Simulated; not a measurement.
# C3H4OS2: results and run times by method

C3H4OS2 has 10 atoms, and is taken here with a charge of +1 and with spin multiplicity 2. A run at the PBE0-D4/def2-SVP level (112 basis functions) finished in 5.0 s, on 4 threads of an Intel Xeon at 2.7 GHz.

Neighbour distances: C–S 1.77 to 1.80 Å, C–O 1.17 Å, C–C 1.52 Å, C–H 1.09 to 1.10 Å. Single points, computed with an electronic-structure code. Settings: unrestricted. Each run used 4 threads of an Intel Xeon at 2.7 GHz.

| Method | Basis | Energy (hartree) | Wall time | Notes |
| --- | --- | --- | --- | --- |
| LDA | def2-TZVPP | −983.78590 | 11 s |  |
| PBE-D4 | def2-TZVPP | −987.57163 | 20 s |  |
| r²SCAN-D4 | def2-TZVPP | −987.96477 | 28 s |  |
| B3LYP-D4 | def2-TZVPP | −988.15968 | 18 s |  |
| PBE0-D4 | def2-SVP (112 functions) | −987.12593 | 5.0 s |  |
| ωB97M-V | def2-TZVPP | −987.99077 | 68 s |  |
| B2PLYP | def2-TZVPP | −987.70339 | 47 s | 14 frozen orbitals |

No ratio to PBE-D4/def2-TZVPP is drawn for the higher levels, because of different settings or searches for a lower state.

The PBE0-D4/def2-SVP run was launched with `dft run input.yaml --threads 4 --pin off --max-ram 10240MiB --backend cpu --events-out ev --progress --plain --runs-dir out`.

Each time is the wall time of a single run on a host shared with other jobs, which makes it rough. The times of the program are those of a development build of December 2026. Unless noted, its times include a search for a lower state from other starts. The results hold for the settings shown, and need not be converged.
